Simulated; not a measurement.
# Sn3H4: results and run times by method

Sn3H4 has 7 atoms, and is taken here with a charge of +1 and with spin multiplicity 2. A run at the PBE0-D4/def2-TZVP level (174 basis functions) needed 6.0 s, on 4 threads of an Arm Neoverse V2, building on an earlier run. Every run below took under ten seconds.

Neighbour distances: Sn–Sn 3.00 to 3.14 Å, Sn–H 1.90 Å. Single points, computed with an electronic-structure code. Settings: def2-TZVP (174 functions); unrestricted; no search from other starts; core potential; started from an earlier run. Each run used 4 threads of an Arm Neoverse V2.

| Method | Energy (hartree) | Wall time |
| --- | --- | --- |
| PBE-D4 | −645.05130 | 3.1 s |
| r²SCAN-D4 | −645.28699 | 7.0 s |
| PBE0-D4 | −645.06675 | 6.0 s |

No ratio to PBE-D4 is drawn for r²SCAN-D4 or PBE0-D4, because of a start from an earlier run.

The PBE0-D4 run was launched with `dft run in.yaml --threads 4 --pin off --events-out ev --progress --plain --max-ram 3916MiB`.

Times are wall-clock times, each measured once on a shared host, where other jobs can slow it. The times of the program are those of a development build of December 2026. The results hold for the settings shown, and need not be converged.
